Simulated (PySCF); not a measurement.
Timings for CH7ClF2O4Si4: OLYP and PBE0

CH7ClF2O4Si4 (SMILES C[Si]1(F)O[SiH2]O[SiH](Cl)O[SiH](F)O1) has 19 atoms, and is taken here as neutral and with spin multiplicity 1. An NMR calculation at the PBE0/pcSseg-1 level (274 basis functions) finished in 82 s in PySCF, on 1 thread of an Intel Xeon Platinum 8488C (Sapphire Rapids).

Neighbour distances include: Si–Cl 1.98 Å, Si–F 1.60 to 1.61 Å, Si–O 1.60 to 1.62 Å, Si–C 1.88 Å. NMR calculation, run with PySCF 2.14.0 (with in-house routines). Settings: pcSseg-1 (274 functions); density fitting. PBE0 took 82 s on 1 thread of an Intel Xeon Platinum 8488C (Sapphire Rapids). Result: mean C shielding 190.7 ppm, mean H shielding 28.82 ppm, HOMO–LUMO gap 9.75 eV.

Another geometry was used too. Neighbour distances include: Si–Cl 2.01 Å, Si–F 1.59 Å, Si–O 1.64 to 1.66 Å, Si–C 1.90 Å. Single point, computed with PySCF 2.14.0 (with in-house routines). Settings: def2-SVP (223 functions); density fitting; continuum solvent, water. OLYP took 18 s on 1 thread of an Intel Xeon Platinum 8488C (Sapphire Rapids). Result: energy −2160.53108 hartree, HOMO–LUMO gap 7.48 eV, dipole 1.83 D.

Each time is the wall time of a single run on a host shared with other jobs, which makes it rough. Results belong to these settings; their convergence is not shown here.
